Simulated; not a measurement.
# K3Hg: results and run times by method

The system is a crystal of composition K3Hg. A relaxation of cell and atoms at the r²SCAN level (8 atoms, 6×6×6 k mesh) finished in 4.2 min, on 1 thread of an Arm Neoverse V1.

Starting cell: 8 atoms, space group Pm-3n, edges of 7.328 Å, angles of 90°, 49.19 Å³ per atom. Relaxations of cell and atoms, run with an electronic-structure code. Settings: a 6×6×6 k mesh; no spin polarisation.
- PBE (plane waves to 420 eV with PAW): 1.7 min on 1 thread of an Arm Neoverse V2; relaxed volume 51.86 Å³/atom, no gap
- r²SCAN (plane waves to 500 eV with PAW): 4.2 min on 1 thread of an Arm Neoverse V1; relaxed volume 48.66 Å³/atom, no gap

No ratio is drawn from the two times, since the runs differ in hardware and settings.

The r²SCAN run was launched with `dft run input.yaml --threads 1 --pin off --max-ram 3072MiB --backend cpu --events-out ev --progress --plain --runs-dir out`.

Times are wall-clock times, each measured once on a host shared with other jobs, which makes it rough. The program was a development build of December 2026, and later builds may differ in speed. Results belong to these settings; their convergence is not shown here.
